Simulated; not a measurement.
What HF and r²SCAN cost for SnGeSiH

SnGeSiH (SMILES [Si]=[Sn]=[GeH]) has 4 atoms, and is taken here as neutral and with spin multiplicity 2. A run at the r²SCAN-D4/def2-SVP level (81 basis functions) needed 9.3 s, on 1 thread of an Arm Neoverse V2. Every run below took under a minute.

Neighbour distances: Sn–Ge 2.74 Å, Sn–Si 2.49 Å, Ge–H 1.68 Å. Single points, run with an electronic-structure code. Settings: unrestricted. Each one ran with 1 thread of an Arm Neoverse V2.

Method     Basis                    Energy (hartree)  Wall time  Notes
r²SCAN-D4  def2-SVP (81 functions)  −2581.02911       9.3 s      no search from other starts; core potential
HF         STO-3G (55 functions)    −8301.05184       31 s

No ratio is drawn from the two times, since the runs differ in settings. ⟨S²⟩ of the unrestricted determinant reaches 1.77, against 0.75 for a pure spin state.

The r²SCAN-D4/def2-SVP run was launched with:
    dft run input.yaml --threads 1 --pin off --max-ram 2610MiB --events-out events.jsonl --progress --plain --runs-dir runs

Each time is the wall time of a single run on a host shared with other jobs, which makes it rough. The times of the program are those of a development build of December 2026. Unless noted, its times include a search for a lower state from other starts. The results hold for the settings shown, and need not be converged.
